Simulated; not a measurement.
# The cost of calculations on C4H5BOS

C4H5BOS (SMILES Bc1csc(O)c1) has 12 atoms, and is taken here as neutral and with spin multiplicity 1. A run at the CCSD(T)/def2-SVP level (127 basis functions) took 57 s, on 2 threads of an Intel Xeon at 2.5 GHz (Skylake/Cascade Lake). Every run below took under a minute.

Neighbour distances include: C–S 1.73 to 1.77 Å, C–O 1.35 Å, C–C 1.38 to 1.44 Å, B–C 1.53 Å. Single points, computed with an electronic-structure code. Each run used 2 threads of an Intel Xeon at 2.5 GHz (Skylake/Cascade Lake).
- MP2 (def2-TZVPP, 298 functions; 11 frozen orbitals): 39 s; energy −652.66764 hartree, correlation energy −1.14221 hartree
- CCSD(T) (def2-SVP, 127 functions; 11 frozen orbitals): 57 s; energy −652.09841 hartree, correlation energy −1.00393 hartree

No ratio is drawn from the two times, since the runs differ in settings.

Another geometry was used too. Neighbour distances include: C–S 1.72 to 1.75 Å, C–O 1.35 Å, C–C 1.35 to 1.43 Å, B–C 1.53 Å. Single point, run with an electronic-structure code. Settings: def2-SVP (127 functions); no search from other starts. r²SCAN-D4 took 11 s on 2 threads of an Intel Xeon at 2.5 GHz (Skylake/Cascade Lake). Result: energy −653.17596 hartree, HOMO–LUMO gap 3.16 eV.

The CCSD(T)/def2-SVP run was launched with `dft run input.yaml --threads 2 --pin off --max-ram 5220MiB --events-out events.jsonl --progress --plain --runs-dir runs`.

Each time is the wall time of a single run on a shared host, where other jobs can slow it. The program was a development build of December 2026, and later builds may differ in speed. Unless noted, its times include a search for a lower state from other starts. The results hold for the settings shown, and need not be converged.
